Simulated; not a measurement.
# GaAl15As16 at 2 levels of theory: results, times and hardware

The system is a periodic cell of composition GaAl15As16. A run at the HSE06+SOC level (128 atoms, 1×1×1 k mesh) needed 24 min, on one NVIDIA GB200 GPU and 8 threads of an Arm Neoverse V2.

Cell: 128 atoms, space group P1, edges of 16.047 Å, angles of 60°, 22.83 Å³ per atom. Single point with forces, populations and analysis of states, computed with an electronic-structure code. Settings: plane waves to 420 eV with PAW; a 1×1×1 k mesh; noncollinear spin. HSE06+SOC took 24 min on one NVIDIA GB200 GPU and 8 threads of an Arm Neoverse V2. Result: gap 1.99 eV, largest force 0.073 eV/Å.

Starting cell: 128 atoms, space group P1, edges of 16.046 Å, angles of 60°, 22.82 Å³ per atom. Relaxation of the atoms and part of the cell, run with an electronic-structure code. Further output: populations. Settings: plane waves to 420 eV with PAW; a 1×1×1 shifted k mesh; no spin polarisation. PBEsol took 6.5 s on one NVIDIA GB200 GPU and 8 threads of an Arm Neoverse V2. Result: relaxed volume 22.83 Å³/atom, gap 1.90 eV.

The HSE06+SOC run was launched with `dft run in.yaml --threads 8 --pin off --max-ram 118750MiB --runs-dir r --events-out ev --progress --plain --backend cuda --devices 0, --max-vram 170GiB`.

Each time is the wall time of a single run on a host shared with other jobs, which makes it rough. Other jobs may have used the GPU too. The program was a development build of December 2026, and later builds may differ in speed. With spin, its times can include a search for a lower state. Gaps are read on the k mesh, which can miss the band edges. Results belong to these settings; their convergence is not shown here.
